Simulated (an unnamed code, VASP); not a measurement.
Se: results and run times by method

The system is a crystal of composition Se. A run at the r²SCAN level (4 atoms, 4×4×4 k mesh) needed 4.8 min in VASP, with 1 MPI rank on an Intel Xeon Platinum 8259CL (Cascade Lake).

Cell: 4 atoms, space group Cmce, edges of 4.997, 4.997 and 5.086 Å, angles of 90°, 90° and 118.9°, 27.79 Å³ per atom. Single points with forces and stress, run with VASP 6.6.1. Settings: plane waves to 520 eV with PAW (Se); a 4×4×4 k mesh; no spin polarisation.

Method  Gap (eV)  Pressure (GPa)  Largest force (eV/Å)  Wall time  Hardware
PBE     none      −5.2            0.864                 45 s       1 MPI rank, AMD EPYC 7R43 (Zen 3)
r²SCAN  none      −6.2            1.059                 4.8 min    1 MPI rank, Intel Xeon Platinum 8259CL (Cascade Lake)

No cost ratio is given, since the runs differ in hardware and settings. The forces show that the atoms are well away from equilibrium. The time of r²SCAN includes a first step with PBE, which took 46 s. A busy host probably lengthened the run of PBE.

Starting cell: 4 atoms, space group Cmce, edges of 6.021, 6.021 and 4.771 Å, angles of 90°, 90° and 144.5°, 25.08 Å³ per atom. Relaxation of cell and atoms, run with the unnamed code. Settings: plane waves to 500 eV with PAW; a 6×6×4 k mesh; no spin polarisation; r²SCAN. Result: relaxed volume 25.47 Å³/atom, no gap.

Each step of the r²SCAN (VASP) run was launched with:
    mpirun -np 1 vasp_std > vasp.out

Each time is the wall time of a single run on a host shared with other jobs, which makes it rough. The unnamed code was a development build of December 2026. Results belong to these settings; their convergence is not shown here.
